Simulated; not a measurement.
C2H5GeN at 2 levels of theory: results, times and hardware

C2H5GeN has 9 atoms, and is taken here with a charge of −1 and with spin multiplicity 2. A run at the HSE06-D3(BJ)-ATM/ANO-RCC-VTZP level (203 basis functions) needed 5.3 min, on 2 threads of an Arm Neoverse V2.

Neighbour distances include: Ge–N 1.88 Å, C–N 1.50 Å, C–C 1.27 Å, Ge–H 1.54 to 1.55 Å. Single point, run with an electronic-structure code. Settings: ANO-RCC-VTZP (203 functions); restricted open-shell. HSE06-D3(BJ)-ATM took 5.3 min on 2 threads of an Arm Neoverse V2. Result: energy −2232.29403 hartree.

Another geometry was used too. Neighbour distances include: Ge–N 1.81 Å, C–N 1.41 to 1.49 Å, C–C 1.27 Å, Ge–H 1.49 to 1.62 Å. The geometry need not be a minimum. Single point, computed with an electronic-structure code. Settings: def2-TZVP (171 functions); restricted open-shell. ωB97 took 46 s on 2 threads of an Arm Neoverse V2. Result: energy −2210.93430 hartree.

The HSE06-D3(BJ)-ATM/ANO-RCC-VTZP run was launched with:
    dft run in.yaml --threads 2 --pin off --events-out ev --progress --plain --max-ram 4352MiB

Times are wall-clock times, each measured once on a shared host, where other jobs can slow it. The times of the program are those of a development build of December 2026. Unless noted, its times include a search for a lower state from other starts. Results belong to these settings; their convergence is not shown here.
